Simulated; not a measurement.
# How long does r²SCAN take for C3H11NSn?

C3H11NSn (SMILES C[CH2][SnH-][NH2+]C) has 16 atoms, and is taken here as neutral and with spin multiplicity 1. A run at the r²SCAN-D4/def2-SVP level (137 basis functions) finished in 3.3 s, on 2 threads of an Arm Neoverse V1. Every run below took under ten seconds.

Neighbour distances include: Sn–N 2.43 Å, Sn–C 2.28 Å, C–N 1.45 Å, C–C 1.52 Å. Single points, computed with an electronic-structure code. Each one ran with 2 threads of an Arm Neoverse V1.

| Method | Basis | Energy (hartree) | Wall time | Notes |
| --- | --- | --- | --- | --- |
| r²SCAN-D4 | def2-SVP (137 functions) | −389.80828 | 3.3 s | no search from other starts; core potential |
| HF | STO-3G (58 functions) | −6135.62620 | 0.68 s |  |

No ratio is drawn from the two times, since the runs differ in settings.

The r²SCAN-D4/def2-SVP run was launched with `dft run input.yaml --threads 2 --pin off --max-ram 4350MiB --events-out events.jsonl --progress --plain --runs-dir runs`.

Each time is the wall time of a single run on a host shared with other jobs, which makes it rough. The program was a development build of December 2026, and later builds may differ in speed. Unless noted, its times include a search for a lower state from other starts. The results hold for the settings shown, and need not be converged.
